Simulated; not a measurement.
# The cost of calculations on CaMgS2

The system is a periodic cell of composition CaMgS2. A run at the HSE06 level (64 atoms, 1×1×1 shifted k mesh) took 30 s, on one NVIDIA GB300 GPU and 8 threads of an Arm Neoverse V2. Every run below took under a minute.

Cell: 64 atoms, space group P1, edges of 10.843 Å, angles of 90°, 19.92 Å³ per atom. Single point with forces, populations and analysis of states, computed with an electronic-structure code. Settings: plane waves to 420 eV with PAW; a 1×1×1 shifted k mesh; no spin polarisation; symmetry off. HSE06 took 30 s on one NVIDIA GB300 GPU and 8 threads of an Arm Neoverse V2. Result: gap 4.39 eV, largest force 0.102 eV/Å.

Starting cell: 64 atoms, space group P1, edges of 10.815 Å, angles of 90°, 19.77 Å³ per atom. Relaxation of the atoms and part of the cell, run with an electronic-structure code. Further output: populations. Settings: plane waves to 420 eV with PAW; a 1×1×1 shifted k mesh; no spin polarisation; symmetry off. PBEsol took 9.8 s on one NVIDIA GB300 GPU and 8 threads of an Arm Neoverse V2. Result: relaxed volume 19.92 Å³/atom, gap 3.17 eV.

The HSE06 run was launched with `dft run in.yaml --threads 8 --pin off --max-ram 118750MiB --runs-dir r --events-out ev --progress --plain --backend cuda --devices 0,`.

Times are wall-clock times, each measured once on a host shared with other jobs, which makes it rough. Other jobs may have used the GPU too. The times of the program are those of a development build of December 2026. Gaps are read on the k mesh, which can miss the band edges. Results belong to these settings; their convergence is not shown here.
